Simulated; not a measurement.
# How long does r²SCAN take for C4H4ClN?

C4H4ClN (SMILES C=C(Cl)CC#N) has 10 atoms, and is taken here as neutral and with spin multiplicity 1. A run at the r²SCAN-D4/def2-SVP level (108 basis functions) finished in 2.6 s, on 2 threads of an Intel Xeon.

Neighbour distances: C–Cl 1.74 Å, C–N 1.14 Å, C–C 1.32 to 1.50 Å, C–H 1.07 to 1.10 Å. Single points, computed with an electronic-structure code. Each run used 2 threads of an Intel Xeon.

| Method | Basis | Energy (hartree) | Wall time | Notes |
| --- | --- | --- | --- | --- |
| r²SCAN-D4 | def2-SVP (108 functions) | −669.28540 | 2.6 s | no search from other starts |
| HF | STO-3G (38 functions) | −660.20213 | 0.50 s |  |

No cost ratio is given, since the runs differ in settings.

The r²SCAN-D4/def2-SVP run was launched with `dft run input.yaml --threads 2 --pin off --max-ram 4350MiB --events-out events.jsonl --progress --plain --runs-dir runs`.

Times are wall-clock times, each measured once on a shared host, where other jobs can slow it. The times of the program are those of a development build of December 2026. Unless noted, its times include a search for a lower state from other starts. Results belong to these settings; their convergence is not shown here.
